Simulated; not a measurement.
# Ge30Bi: results and run times by method

The system is a supercell of composition Ge30Bi. A run at the HSE06 level (31 atoms, 1×1×1 shifted k mesh) took 22 s, on one NVIDIA H100 GPU and 2 threads of an AMD EPYC 7R13 (Zen 3). Every run below took under a minute.

Cell: 31 atoms, edges of 9.824 Å, angles of 109.5°, 23.55 Å³ per atom. Single points with forces, computed with an electronic-structure code. Settings: a 1×1×1 shifted k mesh; spin-polarised; total moment held. Each one ran with one NVIDIA H100 GPU and 2 threads of an AMD EPYC 7R13 (Zen 3).

| Method | Basis | Gap (eV) | Largest force (eV/Å) | Net moment (μB) | Wall time |
| --- | --- | --- | --- | --- | --- |
| LDA | PAW (an earlier set), 420 eV | 0.04 | 0.159 | 1.00 | 2.9 s |
| PBEsol | PAW (an earlier set), 420 eV | 0.07 | 0.083 | 1.00 | 3.2 s |
| r²SCAN | PAW (an earlier set), 500 eV | 0.33 | 0.274 | 1.00 | 2.9 s |
| HSE06 | PAW (an earlier set), 420 eV | – | 0.240 | – | 22 s |

No ratio to LDA is drawn for r²SCAN or HSE06, because of different settings or searches for a lower state. At one k point in this cell, the results of HSE06 may be off.

Each time is the wall time of a single run on a host shared with other jobs, which makes it rough. Other jobs may have used the GPU too. The program was a development build of December 2026, and later builds may differ in speed. With spin, its times can include a search for a lower state. Gaps lie between the cell's highest filled and lowest empty level on the k mesh. The 1×1×1 mesh is coarse, and a denser one would cost more. The results hold for the settings shown, and need not be converged.
